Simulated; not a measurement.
# The cost of calculations on C3Ti3

C3Ti3 has 6 atoms, and is taken here as neutral and with spin multiplicity 3, which need not be its ground state. A run at the MP2/def2-TZVP level (228 basis functions) needed 40 s, on 4 threads of an Arm Neoverse V1, building on an earlier run. Every run below took under five minutes.

Neighbour distances: Ti–Ti 2.40 to 3.56 Å, Ti–C 1.89 to 2.16 Å, C–C 1.45 to 1.64 Å. Single points, computed with an electronic-structure code. Settings: unrestricted; no search from other starts. Each one ran with 4 threads of an Arm Neoverse V1.

| Method | Basis | Energy (hartree) | Correlation energy (hartree) | Wall time | Notes |
| --- | --- | --- | --- | --- | --- |
| PBE-D4 | def2-TZVP (228 functions) | −2661.78683 | – | 13 s | started from an earlier run |
| r²SCAN-D4 | def2-TZVP (228 functions) | −2662.39332 | – | 85 s | started from an earlier run |
| HF | STO-3G (69 functions) | −2631.16479 | – | 2.3 s |  |
| BHLYP-D4 | def2-TZVP (228 functions) | −2662.27128 | – | 69 s | started from an earlier run |
| PBE0-D4 | def2-TZVP (228 functions) | −2661.77050 | – | 62 s | started from an earlier run |
| PBE-QIDH | def2-TZVP (228 functions) | −2661.32789 | – | 53 s | 18 frozen orbitals; started from an earlier run |
| MP2 | def2-TZVP (228 functions) | −2660.01458 | −1.46756 | 40 s | 18 frozen orbitals; started from an earlier run |

No ratio to PBE-D4/def2-TZVP is drawn for the higher levels, because of a start from an earlier run. ⟨S²⟩ of the unrestricted determinant reaches 4.60, against 2.00 for a pure spin state.

The MP2/def2-TZVP run was launched with `dft run in.yaml --threads 4 --pin off --events-out ev --progress --plain --max-ram 4787MiB`.

Times are wall-clock times, each measured once on a shared host, where other jobs can slow it. The program was a development build of December 2026, and later builds may differ in speed. Results belong to these settings; their convergence is not shown here.
